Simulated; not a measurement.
How long does CCSD(T) take for SiH5SBr?

SiH5SBr has 8 atoms, and is taken here as neutral and with spin multiplicity 1. A run at the CCSD(T)/def2-TZVPP level (202 basis functions) took 14 s, on 4 threads of an Intel Xeon 6975P-C (Granite Rapids). Every run below took under a minute.

Neighbour distances: Si–Br 2.23 Å, S–H 1.34 Å, Si–H 1.48 Å. No bond of normal length joins SiH3Br and H2S, which come within 3.32 Å. The geometry need not be a minimum. Single points, computed with an electronic-structure code. Each run used 4 threads of an Intel Xeon 6975P-C (Granite Rapids).

Method     Basis                       Energy (hartree)  Correlation energy (hartree)  HOMO–LUMO gap (eV)  Wall time  Notes
LDA        def2-TZVPP (202 functions)  −3258.75214       –                             –                   0.60 s
PBE-D4     def2-TZVPP (202 functions)  −3264.18491       –                             –                   0.75 s
B97M-V     def2-TZVPP (202 functions)  −3264.26322       –                             –                   3.0 s
r²SCAN-D4  def2-TZVPP (202 functions)  −3264.83027       –                             –                   1.4 s
HF         STO-3G (41 functions)       −3226.36322       –                             –                   0.10 s
B3LYP-D4   def2-TZVPP (202 functions)  −3264.98674       –                             –                   1.2 s
PBE0-D4    def2-TZVPP (202 functions)  −3264.34179       –                             7.21                1.3 s
ωB97M-V    def2-TZVPP (202 functions)  −3264.69792       –                             –                   3.5 s
B2PLYP     def2-TZVPP (202 functions)  −3264.26487       –                             –                   2.2 s      19 frozen orbitals
MP2        def2-QZVPP (379 functions)  −3262.87262       −0.94606                      –                   7.5 s      19 frozen orbitals
RPA@PBE    def2-TZVPP (202 functions)  −3262.83593       −1.02528                      –                   1.6 s      19 frozen orbitals
CCSD(T)    def2-TZVPP (202 functions)  −3262.53020       −0.67374                      –                   14 s       19 frozen orbitals

At the same numerical settings on the same kind of machine, B2PLYP/def2-TZVPP took about 0.73 times as long as B97M-V/def2-TZVPP, RPA@PBE/def2-TZVPP about 0.55 times and CCSD(T)/def2-TZVPP about 4.7 times. A ratio under one can come from fewer iterations or a quieter host. No ratio to B97M-V/def2-TZVPP is drawn for MP2/def2-QZVPP, since the runs differ in settings.

The CCSD(T)/def2-TZVPP run was launched with:
    dft run in.yaml --threads 4 --pin off --events-out ev --progress --plain --max-ram 9574MiB

Times are wall-clock times, each measured once on a shared host, where other jobs can slow it. The times of the program are those of a development build of December 2026. Unless noted, its times include a search for a lower state from other starts. The results hold for the settings shown, and need not be converged.
